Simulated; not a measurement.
# F at 4 levels of theory: results, times and hardware

The system is a periodic cell of composition F. A run at the HSE06 level (1 atom, 1×1×1 k mesh) finished in 19 s, on 4 threads of an Intel Xeon Platinum 8259CL (Cascade Lake).

Cell: 1 atom, edges of 14.000, 14.400 and 14.800 Å, angles of 90°. Single points, computed with an electronic-structure code. Settings: a 1×1×1 k mesh; spin-polarised; symmetry off.

| Method | Basis | Gap (eV) | Net moment (μB) | Wall time | Hardware | Notes |
| --- | --- | --- | --- | --- | --- | --- |
| PBE | PAW (another set), 420 eV | 0.95 | 1.00 | 1.8 min | 4 threads, Intel Xeon Platinum 8259CL (Cascade Lake) |  |
| r²SCAN | PAW (another set), 500 eV | 2.63 | 1.00 | 15 min | 4 threads, Arm Neoverse V1 | also fields on a grid |
| HSE06 | PAW (another set), 420 eV | 4.98 | 1.00 | 19 s | 4 threads, Intel Xeon Platinum 8259CL (Cascade Lake) |  |
| PBE0 | PAW (another set), 420 eV | 5.82 | 1.00 | 19 s | 4 threads, Intel Xeon Platinum 8259CL (Cascade Lake) |  |

No ratio to PBE is drawn for r²SCAN, HSE06 or PBE0, because of different hardware or settings or searches for a lower state. The gap is 4.03 eV wider with HSE06 than with PBE.

The HSE06 run was launched with `dft run input.yaml --threads 4 --pin off --max-ram 10240MiB --backend cpu --events-out ev --progress --plain --runs-dir out`.

Times are wall-clock times, each measured once on a shared host, where other jobs can slow it. The program was a development build of December 2026, and later builds may differ in speed. With spin, its times can include a search for a lower state. Gaps lie between the cell's highest filled and lowest empty level on the k mesh. The results hold for the settings shown, and need not be converged.
